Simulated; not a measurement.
CH2BSSi at 2 levels of theory: results, times and hardware

CH2BSSi has 6 atoms, and is taken here with a charge of +1 and with spin multiplicity 1. A run at the r²SCAN-D4/def2-SVP level (74 basis functions) took 3.6 s, on 1 thread of an Arm Neoverse V2. Every run below took under ten seconds.

Neighbour distances: Si–C 1.80 Å, B–C 1.32 Å, Si–H 1.46 to 1.47 Å. No bond of normal length joins CH2BSi and S, which come within 2.53 Å. Single points, computed with an electronic-structure code. Hardware for each run: 1 thread of an Arm Neoverse V2.

Method     Basis                    Energy (hartree)  Wall time  Notes
r²SCAN-D4  def2-SVP (74 functions)  −750.77749        3.6 s      no search from other starts
HF         STO-3G (30 functions)    −741.07001        0.60 s

No ratio is drawn from the two times, since the runs differ in settings.

The r²SCAN-D4/def2-SVP run was launched with:
    dft run input.yaml --threads 1 --pin off --max-ram 2610MiB --events-out events.jsonl --progress --plain --runs-dir runs

Times are wall-clock times, each measured once on a shared host, where other jobs can slow it. The times of the program are those of a development build of December 2026. Unless noted, its times include a search for a lower state from other starts. The results hold for the settings shown, and need not be converged.
